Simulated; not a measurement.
# How long does BHLYP take for InAlNH3Cl2?

InAlNH3Cl2 has 8 atoms, and is taken here with a charge of +1 and with spin multiplicity 2. A run at the BHLYP-D4/def2-SVP level (109 basis functions) needed 3.2 s, on 4 threads of an AMD EPYC 9R45 (Zen 5). Every run below took under a minute.

Neighbour distances include: In–Cl 2.34 to 2.92 Å, In–Al 3.11 Å, In–N 2.07 Å, Al–Cl 2.16 Å. Single points with forces, run with an electronic-structure code. Settings: core potential. Each one ran with 4 threads of an AMD EPYC 9R45 (Zen 5).

| Method | Basis | Energy (hartree) | Wall time | Notes |
| --- | --- | --- | --- | --- |
| r²SCAN-D3(BJ)-ATM | def2-SVPD (154 functions) | −1408.89831 | 12 s | unrestricted |
| BHLYP-D4 | def2-SVP (109 functions) | −1408.81962 | 3.2 s | restricted open-shell |

No ratio is drawn from the two times, since the runs differ in settings.

The BHLYP-D4/def2-SVP run was launched with `dft run in.yaml --threads 4 --pin off --events-out ev --progress --plain --max-ram 10444MiB`.

Times are wall-clock times, each measured once on a host shared with other jobs, which makes it rough. The times of the program are those of a development build of December 2026. Unless noted, its times include a search for a lower state from other starts. The results hold for the settings shown, and need not be converged.
